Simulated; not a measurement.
BeH2SeO4: results and run times by method

The system is a periodic cell of composition BeH2SeO4. A run at the r²SCAN level (32 atoms, 4×3×3 k mesh) needed 2.7 min, on 1 thread of an Arm Neoverse V2. Every run below took under five minutes.

Cell: 32 atoms, space group P2_12_12_1, edges of 5.718, 7.628 and 7.952 Å, angles of 90°, 10.84 Å³ per atom. Single points with forces, stress, populations and field gradients, computed with an electronic-structure code. Settings: a 4×3×3 k mesh; no spin polarisation. Hardware for each run: 1 thread of an Arm Neoverse V2.

Method  Basis        Gap (eV)  Pressure (GPa)  Largest force (eV/Å)  Wall time
PBE     PAW, 420 eV  4.78      −0.4            0.330                 81 s
r²SCAN  PAW, 500 eV  5.23      −4.8            1.088                 2.7 min

No ratio is drawn from the two times, since the runs differ in settings.

The r²SCAN run was launched with:
    dft run input.yaml --threads 1 --pin off --max-ram 2560MiB --backend cpu --events-out ev --progress --plain --runs-dir out

Each time is the wall time of a single run on a shared host, where other jobs can slow it. The times of the program are those of a development build of December 2026. Gaps are read on the k mesh, which can miss the band edges. Results belong to these settings; their convergence is not shown here.
